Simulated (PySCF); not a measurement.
# NdH2 at 2 levels of theory: results, times and hardware

NdH2 has 3 atoms, and is taken here with a charge of +1 and with spin multiplicity 1. A run at the TPSSh level (43 basis functions) took 1.2 s in PySCF, on 2 threads of an Arm Neoverse V1, building on an earlier run. Every run below took under ten seconds.

Neighbour distances: Nd–H 1.96 Å. Single points with forces, computed with PySCF 2.14.0. Settings: Nd lcecp-1-SVP with ECP49, H def2-SVP (43 functions); density fitting; 3 f electrons in the core, outside the multiplicity; started from an earlier run. Hardware for each run: 2 threads of an Arm Neoverse V1.

| Method | Energy (hartree) | HOMO–LUMO gap (eV) | Wall time |
| --- | --- | --- | --- |
| PBE | −34.80923 | 2.98 | 1.0 s |
| TPSSh | −34.81211 | 4.13 | 1.2 s |

No cost ratio is given, because of a start from an earlier run.

The TPSSh run was launched with `OMP_NUM_THREADS=2 python run.py`.

Each time is the wall time of a single run on a host shared with other jobs, which makes it rough. The results hold for the settings shown, and need not be converged.
